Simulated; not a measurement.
What r²SCAN and CCSD(T) cost for Si4N2H12

Si4N2H12 (SMILES N[SiH2][SiH2]N([SiH3])[SiH3]) has 18 atoms, and is taken here as neutral and with spin multiplicity 1. A run at the CCSD(T)/def2-SVP level (160 basis functions) needed 30 s, on 4 threads of an Arm Neoverse V1. Every run below took under a minute.

Neighbour distances: Si–Si 2.36 Å, Si–N 1.74 to 1.77 Å, Si–H 1.49 to 1.51 Å, N–H 1.02 Å. Single points, run with an electronic-structure code. Hardware for each run: 4 threads of an Arm Neoverse V1.

Method   Basis                       Energy (hartree)  Correlation energy (hartree)  Wall time  Notes
MP2      def2-TZVPP (398 functions)  −1272.73515       −0.93332                      14 s       22 frozen orbitals
CCSD(T)  def2-SVP (160 functions)    −1272.10953       −0.86024                      30 s       22 frozen orbitals

No cost ratio is given, since the runs differ in settings.

Another geometry was used too. Neighbour distances: Si–Si 2.30 Å, Si–N 1.72 to 1.76 Å, Si–H 1.46 to 1.48 Å, N–H 1.01 Å. Single point, run with an electronic-structure code. Settings: def2-SVP (160 functions); no search from other starts. r²SCAN-D4 took 2.7 s on 4 threads of an Arm Neoverse V1. Result: energy −1274.13497 hartree.

The CCSD(T)/def2-SVP run was launched with:
    dft run input.yaml --threads 4 --pin off --max-ram 7830MiB --events-out events.jsonl --progress --plain --runs-dir runs

Each time is the wall time of a single run on a shared host, where other jobs can slow it. The times of the program are those of a development build of December 2026. Unless noted, its times include a search for a lower state from other starts. Results belong to these settings; their convergence is not shown here.
